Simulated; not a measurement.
# CH9NSbSi at 2 levels of theory: results, times and hardware

CH9NSbSi (SMILES [CH3][SbH][NH2+][SiH3]) has 13 atoms, and is taken here with a charge of +1 and with spin multiplicity 1. A run at the r²SCAN-D4/def2-SVP level (117 basis functions) took 2.0 s, on 2 threads of an Arm Neoverse V2. Every run below took under ten seconds.

Neighbour distances include: Sb–N 2.27 Å, C–Sb 2.16 Å, Si–N 1.84 Å, Sb–H 1.71 Å. Single points, run with an electronic-structure code. Each one ran with 2 threads of an Arm Neoverse V2.
- r²SCAN-D4 (def2-SVP, 117 functions; no search from other starts; core potential): 2.0 s; energy −627.62104 hartree
- HF (STO-3G, 55 functions): 0.38 s; energy −6633.26614 hartree

No ratio is drawn from the two times, since the runs differ in settings.

The r²SCAN-D4/def2-SVP run was launched with `dft run input.yaml --threads 2 --pin off --max-ram 4350MiB --events-out events.jsonl --progress --plain --runs-dir runs`.

Each time is the wall time of a single run on a shared host, where other jobs can slow it. The program was a development build of December 2026, and later builds may differ in speed. Unless noted, its times include a search for a lower state from other starts. Results belong to these settings; their convergence is not shown here.
